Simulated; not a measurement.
How long does CCSD(T) take for C3H5B?

C3H5B has 9 atoms, and is taken here as neutral and with spin multiplicity 1. A run at the CCSD(T)/def2-TZVPP level (194 basis functions) took 55 s, on 2 threads of an Intel Xeon Platinum 8259CL (Cascade Lake). Every run below took under a minute.

Neighbour distances: C–C 1.21 Å, B–C 1.43 to 1.51 Å, C–H 1.07 to 1.09 Å, B–H 1.35 Å. Single points, run with an electronic-structure code. Settings: def2-TZVPP (194 functions). Hardware for each run: 2 threads of an Intel Xeon Platinum 8259CL (Cascade Lake).

Method     Energy (hartree)  Correlation energy (hartree)  HOMO–LUMO gap (eV)  Wall time  Notes
PBE-D4     −141.88530        –                             –                   2.7 s
r²SCAN-D4  −141.99100        –                             –                   4.7 s
B3LYP-D4   −142.10403        –                             –                   4.1 s
PBE0-D4    −141.89729        –                             5.34                4.0 s
ωB97M-V    −142.00637        –                             –                   9.5 s
CCSD(T)    −141.74775        −0.65810                      –                   55 s       4 frozen orbitals

On like hardware and at like settings, r²SCAN-D4 took about 1.8 times as long as PBE-D4, ωB97M-V about 3.6 times and CCSD(T) about 21 times.

The CCSD(T) run was launched with:
    dft run in.yaml --threads 2 --pin off --events-out ev --progress --plain --max-ram 4352MiB

Times are wall-clock times, each measured once on a host shared with other jobs, which makes it rough. The program was a development build of December 2026, and later builds may differ in speed. Unless noted, its times include a search for a lower state from other starts. The results hold for the settings shown, and need not be converged.
